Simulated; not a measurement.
# CH5B2N at 6 levels of theory: results, times and hardware

CH5B2N (SMILES B=CBN) has 9 atoms, and is taken here as neutral and with spin multiplicity 1. A run at the CCSD(T)/def2-TZVPP level (194 basis functions) finished in 35 s, on 2 threads of an AMD EPYC 7R13 (Zen 3). Every run below took under a minute.

Neighbour distances include: B–N 1.40 Å, B–C 1.37 to 1.55 Å, N–H 1.00 to 1.01 Å, C–H 1.08 Å. Single points, computed with an electronic-structure code. Settings: def2-TZVPP (194 functions). Hardware for each run: 2 threads of an AMD EPYC 7R13 (Zen 3).

| Method | Energy (hartree) | Correlation energy (hartree) | HOMO–LUMO gap (eV) | Wall time | Notes |
| --- | --- | --- | --- | --- | --- |
| PBE-D4 | −145.39968 | – | – | 1.6 s |  |
| r²SCAN-D4 | −145.51432 | – | – | 2.6 s |  |
| B3LYP-D4 | −145.63196 | – | – | 2.2 s |  |
| PBE0-D4 | −145.42014 | – | 5.44 | 2.0 s |  |
| ωB97M-V | −145.53653 | – | – | 5.5 s |  |
| CCSD(T) | −145.26867 | −0.62795 | – | 35 s | 4 frozen orbitals |

At the same numerical settings on the same kind of machine, r²SCAN-D4 took about 1.6 times as long as PBE-D4, ωB97M-V about 3.5 times and CCSD(T) about 22 times.

The CCSD(T) run was launched with `dft run in.yaml --threads 2 --pin off --events-out ev --progress --plain --max-ram 4352MiB`.

Each time is the wall time of a single run on a host shared with other jobs, which makes it rough. The program was a development build of December 2026, and later builds may differ in speed. Unless noted, its times include a search for a lower state from other starts. Results belong to these settings; their convergence is not shown here.
